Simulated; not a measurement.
What PBE and CCSD(T) cost for AgSi2PNH6F3

AgSi2PNH6F3 has 14 atoms, and is taken here with a charge of +1 and with spin multiplicity 2. A run at the CCSD(T)/def2-TZVPP level (390 basis functions) needed 4.5 min, on one NVIDIA H100 GPU and 4 threads of an AMD EPYC 7R13 (Zen 3).

Neighbour distances include: Ag–P 2.26 Å, Ag–Si 3.19 to 3.20 Å, Ag–N 2.02 Å, P–F 1.55 Å. Single points, run with an electronic-structure code. Settings: unrestricted; core potential. Hardware for each run: one NVIDIA H100 GPU and 4 threads of an AMD EPYC 7R13 (Zen 3).

Method     Basis                       Energy (hartree)  Correlation energy (hartree)  Wall time  Notes
PBE-D4     def2-TZVPP (390 functions)  −1424.49460       –                             16 s
r²SCAN-D4  def2-TZVPP (390 functions)  −1425.11210       –                             15 s
B3LYP-D4   def2-TZVPP (390 functions)  −1425.41450       –                             15 s
PBE0-D4    def2-TZVPP (390 functions)  −1424.55593       –                             19 s
ωB97M-V    def2-TZVPP (390 functions)  −1425.05032       –                             17 s
B2PLYP     def2-TZVPP (390 functions)  −1424.62611       –                             14 s       19 frozen orbitals
MP2        def2-QZVPP (706 functions)  −1423.32298       −2.20086                      16 s       19 frozen orbitals
CCSD(T)    def2-TZVPP (390 functions)  −1423.16054       −2.08794                      4.5 min    19 frozen orbitals

No ratio to PBE-D4/def2-TZVPP is drawn for the higher levels, because of different settings or searches for a lower state.

The CCSD(T)/def2-TZVPP run was launched with:
    dft run in.yaml --threads 4 --pin off --events-out ev --progress --plain --max-ram 66560MiB --backend cuda --devices 0, --max-vram 37GiB

Each time is the wall time of a single run on a host shared with other jobs, which makes it rough. Other jobs may have used the GPU too. The times of the program are those of a development build of December 2026. Unless noted, its times include a search for a lower state from other starts. Results belong to these settings; their convergence is not shown here.
